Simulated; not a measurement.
Cd2N2H6: results and run times by method

Cd2N2H6 has 10 atoms, and is taken here as neutral and with spin multiplicity 1. A run at the CCSD(T)/def2-SVP level (120 basis functions) needed 32 s, on 4 threads of an Arm Neoverse V2, building on an earlier run. Every run below took under a minute.

Neighbour distances: Cd–Cd 3.39 Å, Cd–N 2.26 Å, Cd–H 1.69 Å, N–H 1.03 Å. Single points, computed with an electronic-structure code. Settings: no search from other starts; core potential; started from an earlier run. Hardware for each run: 4 threads of an Arm Neoverse V2.

Method     Basis                      Energy (hartree)  Correlation energy (hartree)  HOMO–LUMO gap (eV)  Wall time  Notes
PBE-D4     def2-TZVP (178 functions)  −448.56670        –                             4.38                1.6 s
revPBE-D4  def2-TZVP (178 functions)  −448.78062        –                             4.41                1.8 s
B97M-V     def2-TZVP (178 functions)  −448.66550        –                             4.66                7.5 s
r²SCAN-D4  def2-TZVP (178 functions)  −448.74920        –                             4.97                3.6 s
HF         def2-TZVP (178 functions)  −446.15193        –                             11.36               1.7 s
B3LYP-D4   def2-TZVP (178 functions)  −448.82732        –                             5.81                2.3 s
HSE06-D4   def2-TZVP (178 functions)  −448.54301        –                             5.55                2.5 s
PBE0-D4    def2-TZVP (178 functions)  −448.55214        –                             6.30                2.2 s
MP2        def2-TZVP (178 functions)  −447.63047        −1.47854                      –                   1.9 s      2 frozen orbitals
RPA@PBE    def2-TZVP (178 functions)  −448.15497        −2.07607                      –                   4.6 s      2 frozen orbitals
CCSD(T)    def2-SVP (120 functions)   −447.11422        −1.16370                      –                   32 s       2 frozen orbitals

No ratio to PBE-D4/def2-TZVP is drawn for the higher levels, because of different settings or a start from an earlier run.

The CCSD(T)/def2-SVP run was launched with:
    dft run in.yaml --threads 4 --pin off --events-out ev --progress --plain --max-ram 3916MiB

Times are wall-clock times, each measured once on a shared host, where other jobs can slow it. The times of the program are those of a development build of December 2026. The results hold for the settings shown, and need not be converged.
